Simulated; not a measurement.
# AlPNH4F at 3 levels of theory: results, times and hardware

AlPNH4F (SMILES [F][AlH-]1[NH2+][PH]1) has 8 atoms, and is taken here as neutral and with spin multiplicity 1. A run at the CCSD(T)/def2-TZVP level (160 basis functions) needed 27 s, on 2 threads of an Arm Neoverse V2. Every run below took under a minute.

Neighbour distances include: Al–P 2.34 Å, Al–F 1.65 Å, P–N 1.89 Å, Al–N 2.01 Å. Single points, run with an electronic-structure code. Hardware for each run: 2 threads of an Arm Neoverse V2.
- r²SCAN-D4 (def2-SVP, 84 functions; no search from other starts): 1.5 s; energy −740.44219 hartree
- HF (STO-3G, 32 functions): 0.10 s; energy −730.08246 hartree

No cost ratio is given, since the runs differ in settings.

Another geometry was used too. Neighbour distances include: Al–P 2.35 Å, Al–F 1.68 Å, P–N 1.92 Å, Al–N 1.97 Å. Single point, computed with an electronic-structure code. Settings: def2-TZVP (160 functions). CCSD(T) (12 frozen orbitals) took 27 s on 2 threads of an Arm Neoverse V2. Result: energy −739.80424 hartree, correlation energy −0.74841 hartree.

The CCSD(T)/def2-TZVP run was launched with `dft run input.yaml --threads 2 --pin off --max-ram 4350MiB --events-out events.jsonl --progress --plain --runs-dir runs`.

Each time is the wall time of a single run on a shared host, where other jobs can slow it. The times of the program are those of a development build of December 2026. Unless noted, its times include a search for a lower state from other starts. The results hold for the settings shown, and need not be converged.
